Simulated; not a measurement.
# MgZn2O3: results and run times by method

The system is a crystal of composition MgZn2O3. A run at the HSE06 level (6 atoms, 6×6×2 k mesh) needed 38 s, on 4 threads of an Arm Neoverse V1. Every run below took under a minute.

Cell: 6 atoms, space group P3m1, edges of 3.225, 3.225 and 7.865 Å, angles of 90°, 90° and 120°, 11.80 Å³ per atom. Single points with forces, stress and bands on a path, run with an electronic-structure code. Settings: no spin polarisation. Each one ran with 4 threads of an Arm Neoverse V1.
- PBE (plane waves to 420 eV with PAW; 12×12×4 mesh): 6.7 s; gap 1.31 eV, pressure 5.3 GPa, largest force 0.101 eV/Å
- r²SCAN (plane waves to 500 eV with PAW; 12×12×4 mesh): 12 s; gap 1.77 eV, pressure 0.0 GPa, largest force 0.001 eV/Å
- HSE06 (plane waves to 420 eV with PAW; 6×6×2 mesh): 38 s; gap 3.00 eV, pressure 1.1 GPa, largest force 0.056 eV/Å
- PBE0 (plane waves to 420 eV with PAW; 6×6×2 mesh): 38 s; gap 3.70 eV, pressure 0.9 GPa, largest force 0.046 eV/Å

No ratio to PBE is drawn for r²SCAN, HSE06 or PBE0, since the runs differ in settings.

Starting cell: 6 atoms, space group P3m1, edges of 3.268, 3.268 and 7.965 Å, angles of 90°, 90° and 120°, 12.28 Å³ per atom. Relaxation of cell and atoms, computed with an electronic-structure code. Settings: plane waves to 500 eV with PAW; a 12×12×4 k mesh; no spin polarisation. r²SCAN took 39 s on 4 threads of an Arm Neoverse V1. Result: relaxed volume 11.80 Å³/atom, gap 1.77 eV.

The HSE06 run was launched with `dft run input.yaml --threads 4 --pin off --max-ram 5529MiB --backend cpu --events-out ev --progress --plain --runs-dir out`.

Each time is the wall time of a single run on a shared host, where other jobs can slow it. The program was a development build of December 2026, and later builds may differ in speed. Gaps are read on the k mesh, which can miss the band edges. Results belong to these settings; their convergence is not shown here.
